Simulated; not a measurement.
# BSiSbH4: results and run times by method

BSiSbH4 (SMILES [BH3-][SbH+]=[Si]) has 7 atoms, and is taken here as neutral and with spin multiplicity 3, which need not be its ground state. A run at the r²SCAN-D4/def2-SVP level (78 basis functions) took 5.1 s, on 1 thread of an Arm Neoverse V2. Every run below took under ten seconds.

Neighbour distances: Si–Sb 2.59 Å, B–Sb 2.41 Å, Sb–H 1.76 Å, B–H 1.17 to 1.18 Å. Single points, computed with an electronic-structure code. Settings: unrestricted. Each one ran with 1 thread of an Arm Neoverse V2.
- r²SCAN-D4 (def2-SVP, 78 functions; no search from other starts; core potential): 5.1 s; energy −556.78451 hartree
- HF (STO-3G, 45 functions): 3.3 s; energy −6563.54553 hartree

No cost ratio is given, since the runs differ in settings.

The r²SCAN-D4/def2-SVP run was launched with `dft run input.yaml --threads 1 --pin off --max-ram 2610MiB --events-out events.jsonl --progress --plain --runs-dir runs`.

Each time is the wall time of a single run on a host shared with other jobs, which makes it rough. The program was a development build of December 2026, and later builds may differ in speed. Unless noted, its times include a search for a lower state from other starts. Results belong to these settings; their convergence is not shown here.
